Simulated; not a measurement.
# What HF and r²SCAN cost for C6H8NP

C6H8NP (SMILES Cc1cncpc1C) has 16 atoms, and is taken here as neutral and with spin multiplicity 1. A run at the r²SCAN-D4/def2-SVP level (156 basis functions) took 2.4 s, on 4 threads of an Arm Neoverse V2. Every run below took under ten seconds.

Neighbour distances: C–P 1.74 to 1.75 Å, C–N 1.31 to 1.32 Å, C–C 1.39 to 1.50 Å, C–H 1.08 to 1.09 Å. Single points, computed with an electronic-structure code. Each run used 4 threads of an Arm Neoverse V2.
- r²SCAN-D4 (def2-SVP, 156 functions; no search from other starts): 2.4 s; energy −629.03408 hartree
- HF (STO-3G, 52 functions): 0.22 s; energy −619.71389 hartree

No cost ratio is given, since the runs differ in settings.

The r²SCAN-D4/def2-SVP run was launched with `dft run input.yaml --threads 4 --pin off --max-ram 7830MiB --events-out events.jsonl --progress --plain --runs-dir runs`.

Each time is the wall time of a single run on a host shared with other jobs, which makes it rough. The times of the program are those of a development build of December 2026. Unless noted, its times include a search for a lower state from other starts. Results belong to these settings; their convergence is not shown here.
